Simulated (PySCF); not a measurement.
# The cost of calculations on CH12AsNSi3

CH12AsNSi3 (SMILES C[SiH2][As]([SiH3])[SiH2]N) has 18 atoms, and is taken here as neutral and with spin multiplicity 1. A TDDFT calculation at the B3LYP/def2-SVPD level (246 basis functions) took 91 s in PySCF, on 1 thread of an Intel Xeon at 2.5 GHz.

Neighbour distances include: Si–As 2.36 to 2.37 Å, Si–N 1.73 Å, Si–C 1.88 Å, Si–H 1.49 to 1.50 Å. TDDFT calculation with polarisability, run with PySCF 2.14.0 (with in-house routines). Settings: def2-SVPD (246 functions); density fitting; continuum solvent, dichloromethane. B3LYP (6 singlets) took 91 s on 1 thread of an Intel Xeon at 2.5 GHz. Result: lowest singlet excitation 5.43 eV, HOMO–LUMO gap 6.35 eV.

The geometry is the same as above. NMR calculation, computed with PySCF 2.14.0 (with in-house routines). Settings: pcSseg-1 (207 functions); density fitting; continuum solvent, dichloromethane. PBE0 took 83 s on 1 thread of an Intel Xeon at 2.5 GHz. Result: mean C shielding 189.5 ppm, mean H shielding 28.46 ppm, HOMO–LUMO gap 6.96 eV.

Times are wall-clock times, each measured once on a shared host, where other jobs can slow it. The results hold for the settings shown, and need not be converged.
